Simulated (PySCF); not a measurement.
# What PBE and B3LYP cost for B2NH3F2

B2NH3F2 (SMILES NBB(F)F) has 8 atoms, and is taken here as neutral and with spin multiplicity 1. An NMR calculation at the B3LYP/pcSseg-2 level (222 basis functions) needed 16 s in PySCF, on 1 thread of an Arm Neoverse V1. Every run below took under a minute.

Neighbour distances include: B–F 1.33 Å, B–N 1.39 Å, B–B 1.71 Å, N–H 1.01 Å. NMR calculations, run with PySCF 2.14.0 (with in-house routines). Settings: pcSseg-2 (222 functions); density fitting. Hardware for each run: 1 thread of an Arm Neoverse V1.
- BLYP: 22 s; mean H shielding 26.52 ppm, HOMO–LUMO gap 5.74 eV
- PBE: 22 s; mean H shielding 26.19 ppm, HOMO–LUMO gap 5.68 eV
- B3LYP: 16 s; mean H shielding 26.61 ppm, HOMO–LUMO gap 7.66 eV
- B97-2: 13 s; mean H shielding 26.60 ppm, HOMO–LUMO gap 7.85 eV
- PBE0: 13 s; mean H shielding 26.37 ppm, HOMO–LUMO gap 8.10 eV

On like hardware and at like settings, B3LYP took about 0.72 times as long as PBE. A ratio under one can come from fewer iterations or a quieter host. No ratio to PBE is drawn for B97-2 or PBE0, because of possibly different loads on the hosts.

Each time is the wall time of a single run on a shared host, where other jobs can slow it. The results hold for the settings shown, and need not be converged.
